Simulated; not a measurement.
# Timings for Al5N5: PBE and r²SCAN

The system is an interface cell of composition Al5N5. A relaxation of the atoms and part of the cell at the r²SCAN level (10 atoms, 12×12×4 k mesh) finished in 54 s, on 4 threads of an Arm Neoverse V1. Every run below took under a minute.

Starting cell: 10 atoms, edges of 3.090, 3.090 and 12.614 Å, angles of 90°, 90° and 120°. Relaxation of the atoms and part of the cell, run with an electronic-structure code. Settings: plane waves to 500 eV with PAW (an earlier set); a 12×12×4 k mesh; no spin polarisation. r²SCAN took 54 s on 4 threads of an Arm Neoverse V1. Result: gap 4.34 eV.

Another structure of this composition, at the start: 10 atoms, edges of 3.113, 3.113 and 12.709 Å, angles of 90°, 90° and 120°. Relaxation of the atoms and part of the cell, computed with an electronic-structure code. Settings: plane waves to 600 eV with PAW (an earlier set); a 12×12×4 k mesh; no spin polarisation. PBE took 23 s on 4 threads of an Intel Xeon 6975P-C (Granite Rapids). Result: gap 3.70 eV.

The r²SCAN run was launched with `dft run input.yaml --threads 4 --pin off --max-ram 10240MiB --backend cpu --events-out ev --progress --plain --runs-dir out`.

Each time is the wall time of a single run on a host shared with other jobs, which makes it rough. The times of the program are those of a development build of December 2026. Gaps lie between the cell's highest filled and lowest empty level on the k mesh. Results belong to these settings; their convergence is not shown here.
